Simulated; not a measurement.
Si4PH11O at 3 levels of theory: results, times and hardware

Si4PH11O (SMILES [SiH3]O[SiH2]P([SiH3])[SiH3]) has 17 atoms, and is taken here as neutral and with spin multiplicity 1. A run at the CCSD(T)/def2-SVP level (159 basis functions) needed 26 s, on 4 threads of an Arm Neoverse V1. Every run below took under a minute.

Neighbour distances: Si–P 2.26 to 2.27 Å, Si–O 1.66 Å, Si–H 1.49 to 1.50 Å. Single points, computed with an electronic-structure code. Each one ran with 4 threads of an Arm Neoverse V1.

Method   Basis                       Energy (hartree)  Correlation energy (hartree)  Wall time  Notes
MP2      def2-TZVPP (395 functions)  −1578.83654       −0.89920                      14 s       26 frozen orbitals
CCSD(T)  def2-SVP (159 functions)    −1578.12950       −0.82577                      26 s       26 frozen orbitals

No cost ratio is given, since the runs differ in settings.

Another geometry was used too. Neighbour distances: Si–P 2.22 to 2.23 Å, Si–O 1.61 to 1.62 Å, Si–H 1.46 to 1.47 Å. Single point, computed with an electronic-structure code. Settings: def2-SVP (159 functions); no search from other starts. r²SCAN-D4 took 2.6 s on 4 threads of an Arm Neoverse V1. Result: energy −1580.54043 hartree.

The CCSD(T)/def2-SVP run was launched with:
    dft run input.yaml --threads 4 --pin off --max-ram 7830MiB --events-out events.jsonl --progress --plain --runs-dir runs

Times are wall-clock times, each measured once on a shared host, where other jobs can slow it. The times of the program are those of a development build of December 2026. Unless noted, its times include a search for a lower state from other starts. Results belong to these settings; their convergence is not shown here.
